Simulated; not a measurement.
# How long does r²SCAN take for C5H9BO?

C5H9BO (SMILES CCOBC1=CC1) has 16 atoms, and is taken here as neutral and with spin multiplicity 1. A run at the r²SCAN-D4/def2-SVP level (143 basis functions) needed 1.5 s, on 4 threads of an Arm Neoverse V2. Every run below took under ten seconds.

Neighbour distances include: C–O 1.41 Å, B–O 1.33 Å, C–C 1.31 to 1.53 Å, B–C 1.53 Å. Single points, computed with an electronic-structure code. Each one ran with 4 threads of an Arm Neoverse V2.
- r²SCAN-D4 (def2-SVP, 143 functions; no search from other starts): 1.5 s; energy −295.57745 hartree
- HF (STO-3G, 44 functions): 0.14 s; energy −290.43533 hartree

No cost ratio is given, since the runs differ in settings.

The r²SCAN-D4/def2-SVP run was launched with `dft run input.yaml --threads 4 --pin off --max-ram 7830MiB --events-out events.jsonl --progress --plain --runs-dir runs`.

Each time is the wall time of a single run on a shared host, where other jobs can slow it. The times of the program are those of a development build of December 2026. Unless noted, its times include a search for a lower state from other starts. The results hold for the settings shown, and need not be converged.
